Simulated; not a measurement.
C3H9NbS3Se at 3 levels of theory: results, times and hardware

C3H9NbS3Se has 17 atoms, and is taken here with a charge of +1 and with spin multiplicity 2. A run at the PBE0-D4/def2-SVP level (204 basis functions) finished in 31 s, on 4 threads of an Intel Xeon at 2.5 GHz.

Neighbour distances: Nb–Se 2.30 Å, Nb–S 2.35 Å, C–S 1.84 Å, C–H 1.11 Å. Single points, computed with an electronic-structure code. Settings: def2-SVP (204 functions); unrestricted; no search from other starts; core potential. Hardware for each run: 4 threads of an Intel Xeon at 2.5 GHz.

Method   Energy (hartree)  Wall time  Notes
PBE-D4   −3770.97771       16 s       started from an earlier run
B97M-V   −3771.22361       2.2 min    started from an earlier run
PBE0-D4  −3771.10623       31 s

No ratio to PBE-D4 is drawn for B97M-V or PBE0-D4, because of different settings or a start from an earlier run.

The PBE0-D4 run was launched with:
    dft run in.yaml --threads 4 --pin off --events-out ev --progress --plain --max-ram 4787MiB

Times are wall-clock times, each measured once on a shared host, where other jobs can slow it. The times of the program are those of a development build of December 2026. The results hold for the settings shown, and need not be converged.
